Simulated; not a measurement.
# Timings for SnSiNHF2: HF and r²SCAN

SnSiNHF2 has 6 atoms, and is taken here as neutral and with spin multiplicity 1. A run at the r²SCAN-D4/def2-SVP level (91 basis functions) took 2.5 s, on 1 thread of an Intel Xeon Platinum 8259CL (Cascade Lake). Every run below took under ten seconds.

Neighbour distances: Sn–F 2.13 to 2.16 Å, Si–N 1.57 Å, Si–H 1.45 Å. No bond of normal length joins SnF2 and SiNH, which come within 2.97 Å. Single points, computed with an electronic-structure code. Each one ran with 1 thread of an Intel Xeon Platinum 8259CL (Cascade Lake).

| Method | Basis | Energy (hartree) | HOMO–LUMO gap (eV) | Wall time | Notes |
| --- | --- | --- | --- | --- | --- |
| r²SCAN-D4 | def2-SVP (91 functions) | −758.41131 | 3.26 | 2.5 s | no search from other starts; core potential |
| HF | STO-3G (52 functions) | −6498.99717 | – | 1.5 s |  |

No ratio is drawn from the two times, since the runs differ in settings.

The r²SCAN-D4/def2-SVP run was launched with `dft run input.yaml --threads 1 --pin off --max-ram 2610MiB --events-out events.jsonl --progress --plain --runs-dir runs`.

Times are wall-clock times, each measured once on a host shared with other jobs, which makes it rough. The times of the program are those of a development build of December 2026. Unless noted, its times include a search for a lower state from other starts. The results hold for the settings shown, and need not be converged.
